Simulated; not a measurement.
# Timings for C3H4Ca: HF and r²SCAN

C3H4Ca has 8 atoms, and is taken here as neutral and with spin multiplicity 1. A run at the r²SCAN-D4/def2-SVP level (86 basis functions) needed 3.0 s, on 2 threads of an Intel Xeon at 2.5 GHz (Skylake/Cascade Lake). Every run below took under ten seconds.

Neighbour distances: Ca–C 2.28 to 3.09 Å, C–C 1.30 to 1.53 Å, Ca–H 1.82 Å, C–H 1.07 to 1.10 Å. Single points, run with an electronic-structure code. Hardware for each run: 2 threads of an Intel Xeon at 2.5 GHz (Skylake/Cascade Lake).

| Method | Basis | Energy (hartree) | HOMO–LUMO gap (eV) | Wall time | Notes |
| --- | --- | --- | --- | --- | --- |
| r²SCAN-D4 | def2-SVP (86 functions) | −793.85897 | 2.27 | 3.0 s | no search from other starts |
| HF | STO-3G (32 functions) | −784.23791 | – | 0.45 s |  |

No ratio is drawn from the two times, since the runs differ in settings.

The r²SCAN-D4/def2-SVP run was launched with `dft run input.yaml --threads 2 --pin off --max-ram 4350MiB --events-out events.jsonl --progress --plain --runs-dir runs`.

Each time is the wall time of a single run on a host shared with other jobs, which makes it rough. The program was a development build of December 2026, and later builds may differ in speed. Unless noted, its times include a search for a lower state from other starts. Results belong to these settings; their convergence is not shown here.
